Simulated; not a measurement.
# The cost of calculations on Si3H8O10

Si3H8O10 has 21 atoms, and is taken here as neutral and with spin multiplicity 3, which need not be its ground state. A run at the PBE0-D4/def2-SVP level (234 basis functions) took 25 s, on 4 threads of an Arm Neoverse V1.

Neighbour distances: Si–O 1.66 to 1.70 Å, O–O 1.21 Å, Si–H 1.49 to 1.51 Å, O–H 0.97 to 1.00 Å. No bond of normal length joins Si2H4O4, SiH4O2, O2 and O2, which come within 1.69 Å. Single points, run with an electronic-structure code. Settings: def2-SVP (234 functions); unrestricted; no search from other starts. Hardware for each run: 4 threads of an Arm Neoverse V1.
- PBE-D4 (started from an earlier run): 13 s; energy −1623.39966 hartree
- r²SCAN-D4 (started from an earlier run): 32 s; energy −1624.14046 hartree
- PBE0-D4: 25 s; energy −1623.39982 hartree

No ratio to PBE-D4 is drawn for r²SCAN-D4 or PBE0-D4, because of different settings or a start from an earlier run. ⟨S²⟩ of the unrestricted determinant reaches 2.67, against 2.00 for a pure spin state.

The PBE0-D4 run was launched with `dft run in.yaml --threads 4 --pin off --events-out ev --progress --plain --max-ram 6963MiB`.

Times are wall-clock times, each measured once on a shared host, where other jobs can slow it. The times of the program are those of a development build of December 2026. The results hold for the settings shown, and need not be converged.
